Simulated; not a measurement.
# Timings for Si2H3OClF: HF and r²SCAN

Si2H3OClF (SMILES F[Si+](Cl)O[SiH3]) has 8 atoms, and is taken here with a charge of +1 and with spin multiplicity 1. A run at the r²SCAN-D4/def2-SVP level (97 basis functions) needed 1.8 s, on 1 thread of an Intel Xeon Platinum 8488C (Sapphire Rapids). Every run below took under ten seconds.

Neighbour distances: Si–Cl 1.91 Å, Si–F 1.57 Å, Si–O 1.54 to 1.79 Å, Si–H 1.46 Å. Single points, run with an electronic-structure code. Each one ran with 1 thread of an Intel Xeon Platinum 8488C (Sapphire Rapids).

| Method | Basis | Energy (hartree) | HOMO–LUMO gap (eV) | Wall time | Notes |
| --- | --- | --- | --- | --- | --- |
| r²SCAN-D4 | def2-SVP (97 functions) | −1215.28494 | 5.55 | 1.8 s | no search from other starts |
| HF | STO-3G (40 functions) | −1199.30602 | – | 0.26 s |  |

No ratio is drawn from the two times, since the runs differ in settings.

The r²SCAN-D4/def2-SVP run was launched with `dft run input.yaml --threads 1 --pin off --max-ram 2610MiB --events-out events.jsonl --progress --plain --runs-dir runs`.

Each time is the wall time of a single run on a host shared with other jobs, which makes it rough. The times of the program are those of a development build of December 2026. Unless noted, its times include a search for a lower state from other starts. The results hold for the settings shown, and need not be converged.
